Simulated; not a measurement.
SiH2SOCl: results and run times by method

SiH2SOCl (SMILES O[SiH]([S])Cl) has 6 atoms, and is taken here as neutral and with spin multiplicity 2. A run at the CCSD(T)/def2-TZVPP level (185 basis functions) finished in 2.6 min, on 4 threads of an Arm Neoverse V1. Every run below took under five minutes.

Neighbour distances include: Si–Cl 2.05 Å, Si–S 2.11 Å, Si–O 1.63 Å, Si–H 1.47 Å. Single points, computed with an electronic-structure code. Settings: unrestricted. Each run used 4 threads of an Arm Neoverse V1.

Method     Basis                       Energy (hartree)  Correlation energy (hartree)  Dipole (D)  Wall time  Notes
BLYP-D4    def2-TZVPP (185 functions)  −1224.47033       –                             –           4.7 s
revPBE-D4  def2-TZVPP (185 functions)  −1224.24619       –                             –           5.5 s
B97M-V     def2-TZVPP (185 functions)  −1224.15758       –                             –           18 s
r²SCAN-D4  def2-TZVPP (185 functions)  −1224.36097       –                             1.12        17 s       also forces
BHLYP-D4   def2-TZVPP (185 functions)  −1224.45174       –                             –           11 s
HSE06-D4   def2-TZVPP (185 functions)  −1223.96474       –                             –           12 s
PBE0-D4    def2-TZVPP (185 functions)  −1223.98976       –                             –           12 s
PBE-QIDH   def2-TZVPP (185 functions)  −1223.72189       –                             –           14 s       16 frozen orbitals
MP2        def2-QZVPP (327 functions)  −1222.96756       −0.74966                      –           35 s       16 frozen orbitals
RPA@PBE    def2-TZVPP (185 functions)  −1223.26314       −1.14255                      –           8.5 s      16 frozen orbitals
CCSD(T)    def2-TZVPP (185 functions)  −1222.94182       −0.76075                      –           2.6 min    16 frozen orbitals

No ratio to BLYP-D4/def2-TZVPP is drawn for the higher levels, because of different settings or searches for a lower state.

The CCSD(T)/def2-TZVPP run was launched with:
    dft run in.yaml --threads 4 --pin off --events-out ev --progress --plain --max-ram 10444MiB

Times are wall-clock times, each measured once on a shared host, where other jobs can slow it. The times of the program are those of a development build of December 2026. Unless noted, its times include a search for a lower state from other starts. The results hold for the settings shown, and need not be converged.
